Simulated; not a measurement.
# What HF and r²SCAN cost for Si3H2F

Si3H2F (SMILES F[SiH]([Si])[SiH]) has 6 atoms, and is taken here as neutral and with spin multiplicity 2. A run at the r²SCAN-D4/def2-SVP level (78 basis functions) took 9.9 s, on 1 thread of an Arm Neoverse V2. Every run below took under a minute.

Neighbour distances: Si–Si 2.29 to 2.30 Å, Si–F 1.68 Å, Si–H 1.51 Å. Single points, run with an electronic-structure code. Settings: unrestricted. Hardware for each run: 1 thread of an Arm Neoverse V2.
- r²SCAN-D4 (def2-SVP, 78 functions; no search from other starts): 9.9 s; energy −968.92078 hartree
- HF (STO-3G, 34 functions): 2.5 s; energy −955.84401 hartree

No cost ratio is given, since the runs differ in settings. ⟨S²⟩ of the unrestricted determinant reaches 1.08, against 0.75 for a pure spin state.

The r²SCAN-D4/def2-SVP run was launched with `dft run input.yaml --threads 1 --pin off --max-ram 2610MiB --events-out events.jsonl --progress --plain --runs-dir runs`.

Times are wall-clock times, each measured once on a shared host, where other jobs can slow it. The program was a development build of December 2026, and later builds may differ in speed. Unless noted, its times include a search for a lower state from other starts. The results hold for the settings shown, and need not be converged.
